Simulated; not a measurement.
# CH4CaSn at 2 levels of theory: results, times and hardware

CH4CaSn (SMILES [CH3][Sn][CaH]) has 7 atoms, and is taken here as neutral and with spin multiplicity 1. A run at the r²SCAN-D4/def2-SVP level (84 basis functions) finished in 3.9 s, on 1 thread of an Arm Neoverse V1. Every run below took under ten seconds.

Neighbour distances: Ca–Sn 2.89 Å, Sn–C 2.28 Å, Ca–H 1.83 Å, C–H 1.09 to 1.10 Å. Single points, run with an electronic-structure code. Each run used 1 thread of an Arm Neoverse V1.
- r²SCAN-D4 (def2-SVP, 84 functions; no search from other starts; core potential): 3.9 s; energy −932.21162 hartree
- HF (STO-3G, 49 functions): 0.66 s; energy −6672.88464 hartree

No ratio is drawn from the two times, since the runs differ in settings.

The r²SCAN-D4/def2-SVP run was launched with `dft run input.yaml --threads 1 --pin off --max-ram 2610MiB --events-out events.jsonl --progress --plain --runs-dir runs`.

Times are wall-clock times, each measured once on a shared host, where other jobs can slow it. The times of the program are those of a development build of December 2026. Unless noted, its times include a search for a lower state from other starts. The results hold for the settings shown, and need not be converged.
